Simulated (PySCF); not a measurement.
# How long does PBE0 take for C4H9F3OSi?

C4H9F3OSi (SMILES CC(C)O[SiH2]C(F)(F)F) has 18 atoms, and is taken here as neutral and with spin multiplicity 1. An NMR calculation at the PBE0/pcSseg-1 level (205 basis functions) needed 71 s in PySCF, on 1 thread of an Arm Neoverse N1. Every run below took under five minutes.

Neighbour distances include: Si–O 1.65 Å, Si–C 1.93 Å, C–F 1.34 to 1.35 Å, C–O 1.42 Å. NMR calculations, run with PySCF 2.14.0 (with in-house routines). Settings: pcSseg-1 (205 functions); density fitting. Hardware for each run: 1 thread of an Arm Neoverse N1.
- KT3: 74 s; mean C shielding 118.4 ppm, mean H shielding 29.01 ppm, HOMO–LUMO gap 6.38 eV
- PBE0 (continuum solvent, chloroform; also field gradients): 71 s; mean C shielding 120.2 ppm, mean H shielding 28.88 ppm, HOMO–LUMO gap 8.66 eV

No cost ratio is given, since the runs differ in settings.

Each time is the wall time of a single run on a host shared with other jobs, which makes it rough. The results hold for the settings shown, and need not be converged.
